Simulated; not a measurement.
# How long does CCSD(T) take for C3H7N?

C3H7N has 11 atoms, and is taken here with a charge of +1 and with spin multiplicity 2. A run at the CCSD(T)/def2-TZVPP level (222 basis functions) took 96 s, on 4 threads of an Arm Neoverse V1.

Neighbour distances: C–N 1.47 Å, C–C 1.54 Å, N–H 1.01 Å, C–H 1.09 to 1.10 Å. Single points, computed with an electronic-structure code. Settings: unrestricted. Each run used 4 threads of an Arm Neoverse V1.

| Method | Basis | Energy (hartree) | Correlation energy (hartree) | Wall time | Notes |
| --- | --- | --- | --- | --- | --- |
| PBE-D4 | def2-TZVPP (222 functions) | −172.76077 | – | 5.5 s |  |
| r²SCAN-D4 | def2-TZVPP (222 functions) | −172.87970 | – | 5.5 s |  |
| B3LYP-D4 | def2-TZVPP (222 functions) | −172.99365 | – | 3.5 s |  |
| PBE0-D4 | def2-TZVPP (222 functions) | −172.77930 | – | 3.2 s |  |
| ωB97M-V | def2-TZVPP (222 functions) | −172.88985 | – | 10 s |  |
| B2PLYP | def2-TZVPP (222 functions) | −172.81900 | – | 5.5 s | 4 frozen orbitals |
| MP2 | def2-QZVPP (438 functions) | −172.58276 | −0.71035 | 24 s | 4 frozen orbitals |
| CCSD(T) | def2-TZVPP (222 functions) | −172.60670 | −0.74207 | 96 s | 4 frozen orbitals |

No ratio to PBE-D4/def2-TZVPP is drawn for the higher levels, because of different settings or searches for a lower state.

The CCSD(T)/def2-TZVPP run was launched with `dft run in.yaml --threads 4 --pin off --events-out ev --progress --plain --max-ram 10444MiB`.

Times are wall-clock times, each measured once on a shared host, where other jobs can slow it. The program was a development build of December 2026, and later builds may differ in speed. Unless noted, its times include a search for a lower state from other starts. The results hold for the settings shown, and need not be converged.
